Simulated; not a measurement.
How long does PBE0 take for C48H26?

C48H26 (SMILES C#Cc1ccc(C#Cc2ccc(C#Cc3ccc(C#Cc4ccc(C#Cc5ccc(C#Cc6ccccc6)cc5)cc4)cc3)cc2)cc1) has 74 atoms, and is taken here as neutral and with spin multiplicity 3, which need not be its ground state. A run at the PBE0-D4/def2-SVP level (802 basis functions) finished in 29 s, on one NVIDIA H100 GPU and 4 threads of an AMD EPYC 7R13 (Zen 3). Every run below took under a minute.

Neighbour distances: C–C 1.22 to 1.42 Å, C–H 1.07 to 1.09 Å. Single points, run with an electronic-structure code. Settings: def2-SVP (802 functions); unrestricted; no search from other starts; density fitting. Hardware for each run: one NVIDIA H100 GPU and 4 threads of an AMD EPYC 7R13 (Zen 3).

Method   Energy (hartree)  Wall time  Notes
PBE-D4   −1840.85367       8.0 s      started from an earlier run
PBE0-D4  −1840.95706       29 s

No ratio is drawn from the two times, since the runs differ in settings.

The PBE0-D4 run was launched with:
    dft run in.yaml --threads 4 --pin off --events-out ev --progress --plain --max-ram 46080MiB --backend cuda --devices 0, --max-vram 37GiB

Times are wall-clock times, each measured once on a shared host, where other jobs can slow it. Other jobs may have used the GPU too. The program was a development build of December 2026, and later builds may differ in speed. The results hold for the settings shown, and need not be converged.
